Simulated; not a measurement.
What r²SCAN and HSE06 cost for Na5NbO5

The system is a periodic cell of composition Na5NbO5. A run at the HSE06 level (22 atoms, 2×2×2 k mesh) took 2.6 min, on 6 threads of an Intel Xeon Platinum 8488C (Sapphire Rapids). Every run below took under five minutes.

Cell: 22 atoms, space group C2/c, edges of 5.982, 5.982 and 9.985 Å, angles of 98.7°, 98.7° and 116.8°, 13.88 Å³ per atom. Single points with forces, stress, DOS, Bader charges, populations and fields on a grid, run with an electronic-structure code. Settings: no spin polarisation. Each run used 6 threads of an Intel Xeon Platinum 8488C (Sapphire Rapids).

Method  Basis                         k mesh  Gap (eV)  Pressure (GPa)  Largest force (eV/Å)  Wall time  Notes
r²SCAN  PAW (an earlier set), 500 eV  4×4×4   3.15      0.0             0.005                 88 s       also bands on a path
HSE06   PAW (an earlier set), 420 eV  2×2×2   4.19      −0.6            0.462                 2.6 min    also bands on a path
PBE0    PAW (an earlier set), 420 eV  2×2×2   4.92      −0.6            0.462                 93 s

No ratio to r²SCAN is drawn for HSE06 or PBE0, since the runs differ in settings.

Starting cell: 22 atoms, space group C2/c, edges of 5.979, 5.979 and 10.013 Å, angles of 98.6°, 98.6° and 117.1°, 13.87 Å³ per atom. Relaxation of cell and atoms, run with an electronic-structure code. Settings: plane waves to 500 eV with PAW (an earlier set); a 4×4×2 k mesh; no spin polarisation. r²SCAN took 72 s on 6 threads of an Intel Xeon Platinum 8488C (Sapphire Rapids). Result: relaxed volume 13.88 Å³/atom, gap 3.15 eV.

The HSE06 run was launched with:
    dft run input.yaml --threads 6 --pin off --max-ram 14336MiB --backend cpu --events-out ev --progress --plain --runs-dir out

Times are wall-clock times, each measured once on a host shared with other jobs, which makes it rough. The program was a development build of December 2026, and later builds may differ in speed. Gaps are read on the k mesh, which can miss the band edges. Results belong to these settings; their convergence is not shown here.
